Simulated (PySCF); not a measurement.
# C5H9F2O at 2 levels of theory: results, times and hardware

C5H9F2O (SMILES C[C+](C)COC(F)F) has 17 atoms, and is taken here with a charge of +1 and with spin multiplicity 1. A TDDFT calculation at the PBE0/def2-SVPD level (241 basis functions) needed 47 s in PySCF, on 1 thread of an Arm Neoverse V2. Every run below took under a minute.

Neighbour distances: C–F 1.32 to 1.35 Å, C–O 1.38 to 1.40 Å, C–C 1.44 to 1.47 Å, C–H 1.09 to 1.11 Å. TDDFT calculations with polarisability, computed with PySCF 2.14.0 (with in-house routines). Settings: def2-SVPD (241 functions); density fitting. Each one ran with 1 thread of an Arm Neoverse V2.

| Method | Lowest singlet excitation (eV) | HOMO–LUMO gap (eV) | Wall time | Notes |
| --- | --- | --- | --- | --- |
| KT3 | 3.02 | 2.70 | 42 s | 3 singlets and 5 triplets; Tamm–Dancoff |
| PBE0 | 3.96 | 5.07 | 47 s | 6 singlets and 2 triplets; also fields on a grid |

No cost ratio is given, since the runs differ in settings.

Each time is the wall time of a single run on a host shared with other jobs, which makes it rough. The results hold for the settings shown, and need not be converged.
